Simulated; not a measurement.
# The cost of calculations on CH2GaOS

CH2GaOS has 6 atoms, and is taken here with a charge of +1 and with spin multiplicity 1. A run at the r²SCAN-D4/def2-SVP level (88 basis functions) finished in 0.95 s, on 2 threads of an Intel Xeon Platinum 8488C (Sapphire Rapids).

Neighbour distances include: Ga–O 2.32 Å, C–S 1.60 Å, C–O 1.39 Å, O–H 0.98 Å. Single points, run with an electronic-structure code. Each run used 2 threads of an Intel Xeon Platinum 8488C (Sapphire Rapids).

| Method | Basis | Energy (hartree) | HOMO–LUMO gap (eV) | Wall time | Notes |
| --- | --- | --- | --- | --- | --- |
| r²SCAN-D4 | def2-SVP (88 functions) | −2436.76258 | 2.52 | 0.95 s | no search from other starts |
| HF | STO-3G (39 functions) | −2406.21300 | – | 0.73 s |  |

No ratio is drawn from the two times, since the runs differ in settings.

The r²SCAN-D4/def2-SVP run was launched with `dft run input.yaml --threads 2 --pin off --max-ram 4350MiB --events-out events.jsonl --progress --plain --runs-dir runs`.

Times are wall-clock times, each measured once on a host shared with other jobs, which makes it rough. The times of the program are those of a development build of December 2026. Unless noted, its times include a search for a lower state from other starts. Results belong to these settings; their convergence is not shown here.
